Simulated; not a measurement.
# The cost of calculations on C2H3AlF2O

C2H3AlF2O (SMILES C[C]1(F)[O][Al]1[F]) has 9 atoms, and is taken here as neutral and with spin multiplicity 1. A run at the CCSD(T)/def2-TZVPP level (239 basis functions) needed 2.7 min, on 4 threads of an Arm Neoverse V1. Every run below took under five minutes.

Neighbour distances include: Al–F 1.63 Å, Al–O 1.71 Å, Al–C 1.90 Å, C–F 1.37 Å. Single points, run with an electronic-structure code. Hardware for each run: 4 threads of an Arm Neoverse V1.

| Method | Basis | Energy (hartree) | Correlation energy (hartree) | HOMO–LUMO gap (eV) | Dipole (D) | Wall time | Notes |
| --- | --- | --- | --- | --- | --- | --- | --- |
| PBE-D4 | def2-TZVPP (239 functions) | −595.08389 | – | 2.78 | 1.90 | 2.4 s | also forces |
| r²SCAN-D4 | def2-TZVPP (239 functions) | −595.39298 | – | 3.27 | 2.03 | 4.6 s | also forces |
| B3LYP-D4 | def2-TZVPP (239 functions) | −595.61187 | – | 4.38 | 2.20 | 4.0 s | also forces |
| PBE0-D4 | def2-TZVPP (239 functions) | −595.10449 | – | 4.84 | – | 2.7 s |  |
| ωB97X-V | def2-TZVPP (239 functions) | −595.42145 | – | 9.16 | – | 7.0 s |  |
| B2PLYP | def2-TZVPP (239 functions) | −595.24381 | – | – | – | 5.0 s | 10 frozen orbitals |
| MP2 | def2-QZVPP (445 functions) | −594.60899 | −1.23621 | – | – | 19 s | 10 frozen orbitals |
| CCSD(T) | def2-TZVPP (239 functions) | −594.54736 | −1.19821 | – | – | 2.7 min | 10 frozen orbitals |

At the same numerical settings on the same kind of machine, r²SCAN-D4/def2-TZVPP took about 2.0 times as long as PBE-D4/def2-TZVPP, and B3LYP-D4/def2-TZVPP about 1.7 times. No ratio to PBE-D4/def2-TZVPP is drawn for the other higher levels, since the runs differ in settings.

The CCSD(T)/def2-TZVPP run was launched with `dft run in.yaml --threads 4 --pin off --events-out ev --progress --plain --max-ram 10444MiB`.

Times are wall-clock times, each measured once on a shared host, where other jobs can slow it. The program was a development build of December 2026, and later builds may differ in speed. Unless noted, its times include a search for a lower state from other starts. Results belong to these settings; their convergence is not shown here.
